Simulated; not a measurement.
# How long does HSE06 take for LaAl6?

LaAl6 has 7 atoms, and is taken here with a charge of +1 and with spin multiplicity 5, which need not be its ground state. A run at the HSE06-D4/def2-TZVP level (262 basis functions) took 26 s, on 4 threads of an Arm Neoverse V1, building on an earlier run.

Neighbour distances: La–Al 3.00 to 3.12 Å, Al–Al 2.55 to 2.81 Å. Single points, computed with an electronic-structure code. Settings: def2-TZVP (262 functions); unrestricted; no search from other starts; core potential; started from an earlier run. Hardware for each run: 4 threads of an Arm Neoverse V1.
- LDA: 6.0 s; energy −1479.69483 hartree
- PBE-D4: 14 s; energy −1485.24736 hartree
- r²SCAN-D4: 36 s; energy −1485.86084 hartree
- HSE06-D4: 26 s; energy −1485.30115 hartree
- PBE0-D4: 33 s; energy −1485.33505 hartree

No ratio to PBE-D4 is drawn for r²SCAN-D4, HSE06-D4 or PBE0-D4, because of a start from an earlier run.

The HSE06-D4 run was launched with `dft run in.yaml --threads 4 --pin off --events-out ev --progress --plain --max-ram 4787MiB`.

Each time is the wall time of a single run on a shared host, where other jobs can slow it. The times of the program are those of a development build of December 2026. The results hold for the settings shown, and need not be converged.
